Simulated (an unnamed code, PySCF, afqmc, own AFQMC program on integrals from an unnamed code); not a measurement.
# AlH3O at 21 levels of theory: results, times and hardware

AlH3O has 5 atoms, and is taken here as neutral and with spin multiplicity 1. A run at the CCSD(T)/def2-QZVPP level (217 basis functions) needed 95 s in the unnamed code, on 1 thread of an Intel Xeon 6975P-C (Granite Rapids).

Neighbour distances: Al–O 1.66 Å, Al–H 1.58 Å, O–H 0.94 Å. The geometry need not be a minimum. Single points, computed with the unnamed code.

| Method | Basis | Energy (hartree) | Correlation energy (hartree) | HOMO–LUMO gap (eV) | Dipole (D) | Wall time | Hardware | Notes |
| --- | --- | --- | --- | --- | --- | --- | --- | --- |
| PBE | cc-pVDZ (47 functions) | −319.24673 | – | 4.91 | – | 0.45 s | 1 thread, Arm Neoverse V2 |  |
| r²SCAN | cc-pVDZ (47 functions) | −319.40999 | – | – | 1.30 | 1.3 s | 1 thread, Arm Neoverse V2 | also forces |
| HF | cc-pVDZ (47 functions) | −318.55906 | – | – | – | 0.12 s | 1 thread, Arm Neoverse V2 | unrestricted; density fitting |
| B3LYP | cc-pVDZ (47 functions) | −319.50244 | – | – | – | 0.57 s | 1 thread, Arm Neoverse V2 |  |
| CAM-B3LYP | cc-pVDZ (47 functions) | −319.45551 | – | – | – | 0.66 s | 1 thread, Arm Neoverse V2 |  |
| ωB97M-V | cc-pVDZ (47 functions) | −319.42981 | – | 10.97 | 1.24 | 3.1 s | 1 thread, Arm Neoverse V2 | also forces |
| PBE-QIDH | cc-pVDZ (47 functions) | −319.15901 | – | – | – | 0.87 s | 1 thread, Arm Neoverse V2 | 6 frozen orbitals |
| MP2 | 6-31++G** (60 functions) | −318.82453 | −0.27026 | – | – | 0.24 s | 1 thread, Arm Neoverse V2 | no frozen orbitals |
| RPA@PBE | cc-pVDZ (47 functions) | −318.97076 | −0.43088 | – | – | 1.1 s | 1 thread, Arm Neoverse V2 | 6 frozen orbitals |
| MRCISD+Q(2,2) | cc-pVDZ (47 functions) | −318.84142 | – | – | – | 1.2 s | 1 thread, Arm Neoverse V2 | frozen core |
| SC-NEVPT2(2,2) | cc-pVDZ (47 functions) | −318.81726 | – | – | – | 0.87 s | 1 thread, Arm Neoverse V2 | frozen core |
| CCSD(T) | cc-pVDZ (47 functions) | −318.84328 | −0.28420 | – | – | 0.93 s | 1 thread, Arm Neoverse V2 | 6 frozen orbitals; also forces |
| CCSD(T) | def2-QZVPP (217 functions) | −319.00263 | −0.38144 | – | – | 95 s | 1 thread, Intel Xeon 6975P-C (Granite Rapids) | 6 frozen orbitals |
| BCCD(T) | cc-pVDZ (47 functions) | −318.84334 | −0.28426 | – | – | 0.42 s | 1 thread, Arm Neoverse V2 | 6 frozen orbitals |
| CCSDT(Q) | cc-pVDZ (47 functions) | −318.84438 | −0.28530 | – | – | 6.5 s | 1 thread, Arm Neoverse V2 | 6 frozen orbitals |
| CCSDTQ | cc-pVDZ (47 functions) | −318.84433 | −0.28525 | – | – | 18 s | 1 × NVIDIA H100 + 2 threads, AMD EPYC 7R13 (Zen 3) | 6 frozen orbitals |

On like hardware and at like settings, MRCISD+Q(2,2)/cc-pVDZ took about 1.2 times as long as RPA@PBE/cc-pVDZ, and CCSDT(Q)/cc-pVDZ about 6.2 times. No ratio to RPA@PBE/cc-pVDZ is drawn for the other higher levels, because of different hardware or settings or a very short run. CCSDTQ/cc-pVDZ lies 1.05 millihartree below CCSD(T)/cc-pVDZ. A busy host probably lengthened the run of CCSDTQ/cc-pVDZ.

The geometry is the same as above. Single point, computed with afqmc (an in-house AFQMC program). Settings: cc-pVDZ (47 functions); 12 correlated electrons; integrals made beforehand. AFQMC/HF (phaseless, with the HF trial state; statistical error 2.65 millihartree) result: energy −318.84583 hartree.

Another geometry was used too. Neighbour distances: Al–O 1.64 Å, Al–H 1.53 Å, O–H 0.95 Å. Single points, run with PySCF 2.14.0. Settings: STO-3G (17 functions). Each run used 1 thread of an Arm Neoverse V1.

| Method | Energy (hartree) | Correlation energy (hartree) | HOMO–LUMO gap (eV) | Dipole (D) | Notes |
| --- | --- | --- | --- | --- | --- |
| PBE | −315.21185 | – | 5.99 | 1.54 |  |
| r²SCAN | −315.39581 | – | 6.74 | 1.43 |  |
| PBE0 | −315.26399 | – | 8.90 | 1.29 |  |
| B2PLYP | −315.21228 | – | – | – | 6 frozen orbitals |
| MP2 | −314.64419 | −0.06094 | – | – | 6 frozen orbitals |
| CISD | −314.66108 | −0.07783 | – | – | 6 frozen orbitals |
| CCSD(T) | −314.66609 | −0.08284 | – | – | 6 frozen orbitals |
| CCSDT | −314.66640 | −0.08315 | – | – | 6 frozen orbitals |

No ratio to PBE is drawn for the higher levels, because of a very short run. CCSDT lies 0.31 millihartree below CCSD(T).

The geometry is the same as just above. Single points, computed with the unnamed code. Settings: STO-3G (17 functions). Hardware for each run: 1 thread of an Intel Xeon Platinum 8259CL (Cascade Lake).

| Method | Energy (hartree) | Wall time | Notes |
| --- | --- | --- | --- |
| PBE | −315.21185 | 1.5 s |  |
| full CI | −314.66631 | 2.3 s | 6 frozen orbitals |

On like hardware and at like settings, full CI took about 1.6 times as long as PBE.

The CCSD(T)/def2-QZVPP run was launched with `dft run in.yaml --threads 1 --pin off --events-out ev --progress --plain --max-ram 1843MiB`.

Each time is the wall time of a single run on a shared host, where other jobs can slow it. Other jobs may have used the GPU too. The times of the unnamed code are those of a development build of December 2026. Unless noted, its times include a search for a lower state from other starts. Results belong to these settings; their convergence is not shown here.
